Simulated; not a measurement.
# Timings for C2Al2Cl4N2S2: PBE, PBE0 and more

C2Al2Cl4N2S2 has 12 atoms, and is taken here as neutral and with spin multiplicity 3, which need not be its ground state. A run at the PBE0-D4/def2-TZVP level (420 basis functions) needed 2.0 min, on 4 threads of an Arm Neoverse V2. Every run below took under five minutes.

Neighbour distances include: Al–Cl 2.09 Å, Al–Al 2.88 Å, C–S 1.55 Å, Al–N 1.94 Å. Single points, computed with an electronic-structure code. Settings: def2-TZVP (420 functions); unrestricted; no search from other starts. Each run used 4 threads of an Arm Neoverse V2.

| Method | Energy (hartree) | Wall time | Notes |
| --- | --- | --- | --- |
| PBE-D4 | −3306.69095 | 68 s | started from an earlier run |
| r²SCAN-D4 | −3307.93549 | 2.3 min | started from an earlier run |
| PBE0-D4 | −3306.93011 | 2.0 min |  |

No ratio to PBE-D4 is drawn for r²SCAN-D4 or PBE0-D4, because of different settings or a start from an earlier run.

The PBE0-D4 run was launched with `dft run in.yaml --threads 4 --pin off --events-out ev --progress --plain --max-ram 6963MiB`.

Times are wall-clock times, each measured once on a host shared with other jobs, which makes it rough. The program was a development build of December 2026, and later builds may differ in speed. The results hold for the settings shown, and need not be converged.
